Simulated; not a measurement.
# What PBE and PBE0 cost for Li8H8

Li8H8 has 16 atoms, and is taken here as neutral and with spin multiplicity 1. A run at the PBE0-D4/def2-TZVPD level (208 basis functions) needed 3.3 s, on 4 threads of an Arm Neoverse V1, building on an earlier run.

Neighbour distances: Li–Li 2.48 to 3.20 Å, Li–H 1.77 to 1.98 Å. Single points, computed with an electronic-structure code. Settings: def2-TZVPD (208 functions); no search from other starts; started from an earlier run. Each run used 4 threads of an Arm Neoverse V1.
- PBE-D4: 3.1 s; energy −64.89491 hartree, HOMO–LUMO gap 3.15 eV
- r²SCAN-D4: 5.5 s; energy −65.05642 hartree, HOMO–LUMO gap 3.88 eV
- PBE0-D4: 3.3 s; energy −64.94404 hartree, HOMO–LUMO gap 4.80 eV

No ratio to PBE-D4 is drawn for r²SCAN-D4 or PBE0-D4, because of a start from an earlier run.

The PBE0-D4 run was launched with `dft run in.yaml --threads 4 --pin off --events-out ev --progress --plain --max-ram 3916MiB`.

Each time is the wall time of a single run on a shared host, where other jobs can slow it. The times of the program are those of a development build of December 2026. Results belong to these settings; their convergence is not shown here.
